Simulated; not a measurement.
H2O2I2 at 5 levels of theory: results, times and hardware

H2O2I2 (SMILES OI.OI) has 6 atoms, and is taken here as neutral and with spin multiplicity 1. A run at the B2PLYP/def2-SVPD level (132 basis functions) finished in 22 s, on 1 thread of an Intel Xeon at 2.5 GHz (Skylake/Cascade Lake).

Neighbour distances: O–I 1.96 to 1.97 Å, O–H 0.96 to 0.97 Å. No bond of normal length joins HOI and HOI, which come within 1.94 Å. Single points, computed with an electronic-structure code. Settings: def2-SVPD (132 functions); core potential. Each one ran with 1 thread of an Intel Xeon at 2.5 GHz (Skylake/Cascade Lake).

Method          Energy (hartree)  Wall time  Notes
PBE-D3(BJ)-ATM  −746.70436        11 s
SVWN5           −744.98329        6.3 s
HF              −743.99267        14 s
B3LYP           −747.06354        11 s
B2PLYP          −746.19316        22 s       10 frozen orbitals

At the same numerical settings on the same kind of machine, B2PLYP took about 2.1 times as long as B3LYP.

The B2PLYP run was launched with:
    dft run job.yaml --threads 1 --pin off --max-ram 2610MiB --events-out events.jsonl --progress --plain --runs-dir runs

Times are wall-clock times, each measured once on a shared host, where other jobs can slow it. The program was a development build of December 2026, and later builds may differ in speed. Unless noted, its times include a search for a lower state from other starts. The results hold for the settings shown, and need not be converged.
